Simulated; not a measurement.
How long does CCSD(T) take for SnHOClF?

SnHOClF (SMILES [OH][Sn]([F])[Cl]) has 5 atoms, and is taken here as neutral and with spin multiplicity 2. A run at the CCSD(T)/def2-TZVPP level (168 basis functions) took 1.7 min, on 4 threads of an Intel Xeon Platinum 8488C (Sapphire Rapids).

Neighbour distances: Sn–Cl 2.33 Å, Sn–F 1.93 Å, Sn–O 1.96 Å, O–H 0.96 Å. Single points, computed with an electronic-structure code. Settings: unrestricted; core potential. Hardware for each run: 4 threads of an Intel Xeon Platinum 8488C (Sapphire Rapids).

Method     Basis                       Energy (hartree)  Correlation energy (hartree)  Dipole (D)  Wall time  Notes
LDA        def2-TZVPP (168 functions)  −847.35150        –                             –           0.80 s
revPBE-D4  def2-TZVPP (168 functions)  −850.25988        –                             –           1.3 s
B97M-V     def2-TZVPP (168 functions)  −850.16484        –                             –           4.1 s
r²SCAN-D4  def2-TZVPP (168 functions)  −850.32246        –                             2.38        2.9 s      also forces
BHLYP-D4   def2-TZVPP (168 functions)  −850.20168        –                             –           2.2 s
HSE06-D4   def2-TZVPP (168 functions)  −850.00854        –                             –           2.3 s
PBE0-D4    def2-TZVPP (168 functions)  −850.02482        –                             –           2.2 s
B2PLYP     def2-TZVPP (168 functions)  −849.90636        –                             –           3.5 s      11 frozen orbitals
MP2        def2-QZVPP (296 functions)  −849.19151        −1.25604                      –           7.5 s      11 frozen orbitals
RPA@PBE    def2-TZVPP (168 functions)  −849.30475        −1.46756                      –           3.6 s      11 frozen orbitals
CCSD(T)    def2-TZVPP (168 functions)  −848.93177        −1.02120                      –           1.7 min    11 frozen orbitals

No ratio to LDA/def2-TZVPP is drawn for the higher levels, because of different settings or searches for a lower state.

The CCSD(T)/def2-TZVPP run was launched with:
    dft run in.yaml --threads 4 --pin off --events-out ev --progress --plain --max-ram 10444MiB

Times are wall-clock times, each measured once on a shared host, where other jobs can slow it. The program was a development build of December 2026, and later builds may differ in speed. Unless noted, its times include a search for a lower state from other starts. Results belong to these settings; their convergence is not shown here.
